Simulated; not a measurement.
# The cost of calculations on CH2Mg

CH2Mg has 4 atoms, and is taken here as neutral and with spin multiplicity 5, which need not be its ground state. A run at the CCSD(T)/def2-TZVPP level (91 basis functions) finished in 15 s, on 1 thread of an AMD EPYC 7R13 (Zen 3). Every run below took under five minutes.

Neighbour distances: Mg–C 2.01 Å, Mg–H 1.70 Å, C–H 1.09 Å. Single points, computed with an electronic-structure code.

| Method | Basis | Energy (hartree) | Correlation energy (hartree) | Wall time | Hardware | Notes |
| --- | --- | --- | --- | --- | --- | --- |
| PBE | 6-31G (26 functions) | −238.83310 | – | 4.3 s | 1 thread, Intel Xeon at 2.5 GHz | unrestricted |
| r²SCAN | 6-31G (26 functions) | −238.96556 | – | 8.0 s | 1 thread, Intel Xeon at 2.5 GHz | unrestricted |
| HF | 6-31G (26 functions) | −238.31959 | – | 1.9 s | 1 thread, Intel Xeon at 2.5 GHz | unrestricted |
| HSE06 | 6-31G (26 functions) | −238.84643 | – | 5.5 s | 1 thread, Intel Xeon at 2.5 GHz | unrestricted |
| PBE0 | 6-31G (26 functions) | −238.85415 | – | 2.0 s | 1 thread, Intel Xeon at 2.5 GHz | unrestricted |
| ωB97M-V | 6-31G (26 functions) | −238.95956 | – | 12 s | 1 thread, Intel Xeon at 2.5 GHz | unrestricted |
| B2PLYP | 6-31G (26 functions) | −238.82754 | – | 2.8 s | 1 thread, Intel Xeon at 2.5 GHz | 6 frozen orbitals; unrestricted |
| MP2 | 6-31G (26 functions) | −238.38063 | −0.06646 | 3.1 s | 1 thread, Intel Xeon at 2.5 GHz | 6 frozen orbitals; restricted open-shell |
| RPA@PBE | 6-31G (26 functions) | −238.47485 | −0.18406 | 6.5 s | 1 thread, Intel Xeon at 2.5 GHz | 6 frozen orbitals; unrestricted |
| SC-NEVPT2(4,7) | def2-mTZVP (39 functions) | −238.45776 | – | 6.5 s | 1 thread, Intel Xeon at 2.5 GHz | frozen core; restricted open-shell; also forces |
| CCSD(T) | 6-31G (26 functions) | −238.40554 | −0.08595 | 7.0 s | 1 thread, Intel Xeon at 2.5 GHz | 6 frozen orbitals; unrestricted |
| CCSD(T) | def2-TZVPP (91 functions) | −238.53265 | −0.16238 | 15 s | 1 thread, AMD EPYC 7R13 (Zen 3) | 6 frozen orbitals; unrestricted |
| CCSDT(Q) | 6-31G (26 functions) | −238.40684 | −0.08725 | 13 s | 1 thread, Intel Xeon at 2.5 GHz | 6 frozen orbitals; unrestricted |
| CCSDTQ | 6-31G (26 functions) | −238.40671 | −0.09254 | 78 s | 1 thread, Intel Xeon at 2.5 GHz | 6 frozen orbitals; restricted open-shell |
| full CI | 6-31G (26 functions) | −238.40670 | – | 95 s | 1 thread, Intel Xeon at 2.5 GHz | 6 frozen orbitals; restricted open-shell |

No ratio to PBE/6-31G is drawn for the higher levels, because of different hardware or settings or searches for a lower state. CCSDT(Q)/6-31G lies 1.30 millihartree below CCSD(T)/6-31G. The T1 diagnostic reaches 0.065, so coupled cluster is less dependable here than usual. A busy host probably lengthened the run of CCSD(T)/6-31G.

The CCSD(T)/def2-TZVPP run was launched with `dft run in.yaml --threads 1 --pin off --events-out ev --progress --plain --max-ram 4096MiB --backend cpu`.

Times are wall-clock times, each measured once on a shared host, where other jobs can slow it. The program was a development build of December 2026, and later builds may differ in speed. Unless noted, its times include a search for a lower state from other starts. Results belong to these settings; their convergence is not shown here.
